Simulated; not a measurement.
# C9H8O3Ru at 6 levels of theory: results, times and hardware

C9H8O3Ru has 21 atoms, and is taken here as neutral and with spin multiplicity 1. A run at the RPA@PBE/def2-SVP level (239 basis functions) finished in 18 s, on 4 threads of an Arm Neoverse V1, building on an earlier run. Every run below took under a minute.

Neighbour distances: Ru–C 1.86 to 2.35 Å, C–O 1.17 to 1.21 Å, C–C 1.43 to 1.50 Å, C–H 1.10 to 1.13 Å. Single points, run with an electronic-structure code. Settings: no search from other starts. Each run used 4 threads of an Arm Neoverse V1.

| Method | Basis | Energy (hartree) | Correlation energy (hartree) | HOMO–LUMO gap (eV) | Dipole (D) | Wall time | Notes |
| --- | --- | --- | --- | --- | --- | --- | --- |
| PBE-D4 | def2-SVP (239 functions) | −667.41462 | – | 2.85 | – | 6.0 s | core potential; started from an earlier run |
| r²SCAN-D4 | def2-TZVP (460 functions) | −668.43452 | – | 3.21 | 4.03 | 26 s | core potential; started from an earlier run; also forces |
| HF | STO-3G (95 functions) | −4960.53671 | – | 11.81 | – | 1.6 s |  |
| PBE0-D4 | def2-SVP (239 functions) | −667.36045 | – | 4.92 | – | 9.5 s | core potential; started from an earlier run |
| MP2 | def2-SVP (239 functions) | −665.98292 | −2.26902 | – | – | 9.0 s | 12 frozen orbitals; core potential; started from an earlier run |
| RPA@PBE | def2-SVP (239 functions) | −666.86148 | −3.29790 | – | – | 18 s | 12 frozen orbitals; core potential; started from an earlier run |

No ratio to PBE-D4/def2-SVP is drawn for the higher levels, because of different settings or a start from an earlier run.

The RPA@PBE/def2-SVP run was launched with `dft run in.yaml --threads 4 --pin off --events-out ev --progress --plain --max-ram 6963MiB`.

Times are wall-clock times, each measured once on a shared host, where other jobs can slow it. The times of the program are those of a development build of December 2026. The results hold for the settings shown, and need not be converged.
